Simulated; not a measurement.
# CH5AlBN at 6 levels of theory: results, times and hardware

CH5AlBN has 9 atoms, and is taken here as neutral and with spin multiplicity 1. A run at the CCSD(T)/def2-TZVPP level (205 basis functions) took 60 s, on 2 threads of an Arm Neoverse V2. Every run below took under five minutes.

Neighbour distances include: Al–N 1.92 Å, Al–C 2.10 Å, C–N 1.26 Å, B–C 1.43 Å. Single points, run with an electronic-structure code. Settings: def2-TZVPP (205 functions). Each run used 2 threads of an Arm Neoverse V2.
- PBE-D4: 2.4 s; energy −362.87012 hartree
- r²SCAN-D4: 4.6 s; energy −363.06864 hartree
- B3LYP-D4: 2.6 s; energy −363.21047 hartree
- PBE0-D4: 3.0 s; energy −362.90336 hartree, HOMO–LUMO gap 6.16 eV
- ωB97M-V: 10 s; energy −363.09180 hartree
- CCSD(T) (8 frozen orbitals): 60 s; energy −362.46110 hartree, correlation energy −0.61355 hartree

With matching settings and hardware, r²SCAN-D4 took about 1.9 times as long as PBE-D4, ωB97M-V about 4.2 times and CCSD(T) about 25 times.

The CCSD(T) run was launched with `dft run in.yaml --threads 2 --pin off --events-out ev --progress --plain --max-ram 4352MiB`.

Times are wall-clock times, each measured once on a host shared with other jobs, which makes it rough. The times of the program are those of a development build of December 2026. Unless noted, its times include a search for a lower state from other starts. Results belong to these settings; their convergence is not shown here.
